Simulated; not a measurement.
# CH4AuNSi: results and run times by method

CH4AuNSi (SMILES C[Si](=N)[Au]) has 8 atoms, and is taken here as neutral and with spin multiplicity 3, which need not be its ground state. A run at the PBE0/def2-TZVPD level (196 basis functions) finished in 16 s, on 2 threads of an Arm Neoverse V2. Every run below took under a minute.

Neighbour distances include: Au–Si 2.31 Å, Si–N 1.61 Å, Si–C 1.87 Å, N–H 1.02 Å. Single point, computed with an electronic-structure code. Settings: def2-TZVPD (196 functions); unrestricted; core potential. PBE0 took 16 s on 2 threads of an Arm Neoverse V2. Result: energy −520.22246 hartree.

Another geometry was used too. Neighbour distances include: Au–Si 2.33 Å, Si–N 1.62 Å, Si–C 1.89 Å, N–H 1.01 Å. Single point, computed with an electronic-structure code. Settings: def2-SVP (98 functions); unrestricted; no search from other starts; core potential. r²SCAN-D4 took 3.9 s on 2 threads of an Arm Neoverse V2. Result: energy −520.22079 hartree.

The PBE0/def2-TZVPD run was launched with `dft run input.yaml --threads 2 --pin off --max-ram 4350MiB --events-out events.jsonl --progress --plain --runs-dir runs`.

Each time is the wall time of a single run on a shared host, where other jobs can slow it. The program was a development build of December 2026, and later builds may differ in speed. Unless noted, its times include a search for a lower state from other starts. The results hold for the settings shown, and need not be converged.
